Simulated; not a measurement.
# The cost of calculations on C3B

C3B has 4 atoms, and is taken here with a charge of +1 and with spin multiplicity 1. A run at the CCSD(T)/def2-TZVPP level (124 basis functions) took 5.5 s, on 2 threads of an Intel Xeon Platinum 8488C (Sapphire Rapids). Every run below took under ten seconds.

Neighbour distances: C–C 1.34 Å, B–C 1.75 Å. Single points, run with an electronic-structure code. Settings: def2-TZVPP (124 functions). Hardware for each run: 2 threads of an Intel Xeon Platinum 8488C (Sapphire Rapids).

| Method | Energy (hartree) | Correlation energy (hartree) | HOMO–LUMO gap (eV) | Wall time | Notes |
| --- | --- | --- | --- | --- | --- |
| PBE-D4 | −138.27718 | – | – | 0.65 s |  |
| r²SCAN-D4 | −138.36621 | – | – | 1.1 s |  |
| B3LYP-D4 | −138.46672 | – | – | 0.85 s |  |
| PBE0-D4 | −138.27076 | – | 4.37 | 0.70 s |  |
| ωB97M-V | −138.42230 | – | – | 1.9 s |  |
| CCSD(T) | −138.15022 | −0.50888 | – | 5.5 s | 4 frozen orbitals |

On like hardware and at like settings, ωB97M-V took about 1.7 times as long as r²SCAN-D4, and CCSD(T) about 4.8 times. No ratio to r²SCAN-D4 is drawn for B3LYP-D4 or PBE0-D4, because of a very short run. The T1 diagnostic reaches 0.046, so coupled cluster is less dependable here than usual.

The CCSD(T) run was launched with `dft run in.yaml --threads 2 --pin off --events-out ev --progress --plain --max-ram 4352MiB`.

Each time is the wall time of a single run on a host shared with other jobs, which makes it rough. The times of the program are those of a development build of December 2026. Unless noted, its times include a search for a lower state from other starts. Results belong to these settings; their convergence is not shown here.
